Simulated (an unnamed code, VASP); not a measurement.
# Timings for LiYO2: PBE, G₀W₀@PBE and more

The system is a crystal of composition LiYO2. A run at the G₀W₀@PBE level (4 atoms, 4×4×4 k mesh) finished in 6.3 min in the unnamed code, on 2 threads of an Arm Neoverse N1.

Cell: 4 atoms, space group P4/mmm, edges of 3.302, 3.302 and 4.368 Å, angles of 90°, 11.91 Å³ per atom. Single points, run with the unnamed code. Settings: no spin polarisation.

| Method | Basis | k mesh | Gap (eV) | Pressure (GPa) | Wall time | Hardware | Notes |
| --- | --- | --- | --- | --- | --- | --- | --- |
| PBE | PAW, 420 eV | 6×6×4 | 1.71 | 2.3 | 0.51 s | 4 threads, Arm Neoverse V2 | also forces and stress |
| r²SCAN | PAW, 500 eV | 8×8×6 | 2.21 | 0.0 | 11 s | 2 threads, Arm Neoverse N1 | also forces, stress, bands on a path and fields on a grid |
| HF | PAW, 420 eV | 6×6×4 | 11.61 | 2.7 | 2.0 min | 2 threads, Arm Neoverse N1 | also forces, stress and bands on a path |
| HSE06 | PAW, 420 eV | 6×6×4 | 3.32 | −1.1 | 1.9 min | 2 threads, Arm Neoverse N1 | also forces, stress and bands on a path |
| PBE0 | PAW, 420 eV | 6×6×4 | 4.07 | −1.1 | 1.9 min | 2 threads, Arm Neoverse N1 | also forces, stress and bands on a path |
| G₀W₀@PBE | PAW, 420 eV | 4×4×4 | 3.58 | – | 6.3 min | 2 threads, Arm Neoverse N1 | 352 empty bands; screening to 220 eV; contour deformation |

At the same numerical settings on the same kind of machine, PBE0 took about as long as HF. No ratio to HF is drawn for G₀W₀@PBE, since the runs differ in settings. From PBE to HSE06 the gap goes from 1.71 to 3.32 eV. The 3.58 eV of G₀W₀@PBE is a quasiparticle gap; its starting point has 1.71 eV.

The cell is the same as above. Single points with forces and stress, computed with VASP 6.6.1.

| Method | Basis | k mesh | Gap (eV) | Pressure (GPa) | Notes |
| --- | --- | --- | --- | --- | --- |
| PBE+SOC | PAW (Li_sv, O, Y_sv), 750 eV | 8×8×6 | – | 2.0 | noncollinear spin; also populations |
| HF | PAW (Li_sv, O, Y_sv), 650 eV | 6×6×4 | 11.64 | 1.6 | no spin polarisation; also fields on a grid |
| HSE06 | PAW (Li_sv, O, Y_sv), 650 eV | 4×4×4 | 3.32 | −1.7 | no spin polarisation |

The starting cell is the same as above. Relaxation of cell and atoms, run with the unnamed code. Settings: plane waves to 420 eV with PAW; a 6×6×4 k mesh; no spin polarisation. HSE06 took 4.5 min on 2 threads of an Arm Neoverse N1. Result: relaxed volume 11.82 Å³/atom, gap 3.31 eV.

Starting cell: 4 atoms, space group P4/mmm, edges of 3.323, 3.323 and 4.385 Å, angles of 90°, 12.11 Å³ per atom. Relaxations of cell and atoms, computed with the unnamed code. Settings: an 8×8×6 k mesh; no spin polarisation. Each run used 2 threads of an Arm Neoverse N1.

| Method | Basis | Relaxed volume (Å³/atom) | Gap (eV) | Wall time |
| --- | --- | --- | --- | --- |
| PBEsol | PAW, 420 eV | 11.73 | 1.55 | 18 s |
| r²SCAN | PAW, 500 eV | 11.91 | 2.21 | 24 s |

No ratio is drawn from the two times, since the runs differ in settings.

The G₀W₀@PBE run was launched with `dft run input.yaml --threads 2 --pin off --max-ram 2211MiB --backend cpu --events-out ev --progress --plain --runs-dir out`.

Times are wall-clock times, each measured once on a host shared with other jobs, which makes it rough. The times of the unnamed code are those of a development build of December 2026. Gaps are read on the k mesh, which can miss the band edges. The results hold for the settings shown, and need not be converged.
